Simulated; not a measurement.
# In15SnP16 at 3 levels of theory: results, times and hardware

The system is a supercell of composition In15SnP16. A run at the HSE06 level (32 atoms, 1×1×1 shifted k mesh) needed 44 s, on one NVIDIA H100 GPU and 2 threads of an AMD EPYC 7R13 (Zen 3), building on an earlier run.

Cell: 32 atoms, edges of 10.233 Å, angles of 109.5°, 25.78 Å³ per atom. Single points with forces, computed with an electronic-structure code. Settings: a 1×1×1 shifted k mesh; spin-polarised; total moment held. Hardware for each run: one NVIDIA H100 GPU and 2 threads of an AMD EPYC 7R13 (Zen 3).
- PBE (plane waves to 550 eV with PAW (an earlier set)): 2.8 s; gap 0.13 eV, largest force 0.011 eV/Å, net moment 1.00 μB
- r²SCAN (plane waves to 500 eV with PAW (an earlier set)): 3.3 s; gap 0.26 eV, largest force 0.075 eV/Å, net moment 1.00 μB
- HSE06 (plane waves to 420 eV with PAW (an earlier set); started from an earlier run; also populations, field gradients and analysis of states): 44 s; largest force 0.062 eV/Å

No ratio to PBE is drawn for r²SCAN or HSE06, since the runs differ in settings. At one k point in this cell, the results of HSE06 may be off.

Times are wall-clock times, each measured once on a host shared with other jobs, which makes it rough. Other jobs may have used the GPU too. The program was a development build of December 2026, and later builds may differ in speed. With spin, its times can include a search for a lower state. Gaps lie between the cell's highest filled and lowest empty level on the k mesh. The 1×1×1 mesh is coarse, and a denser one would cost more. The results hold for the settings shown, and need not be converged.
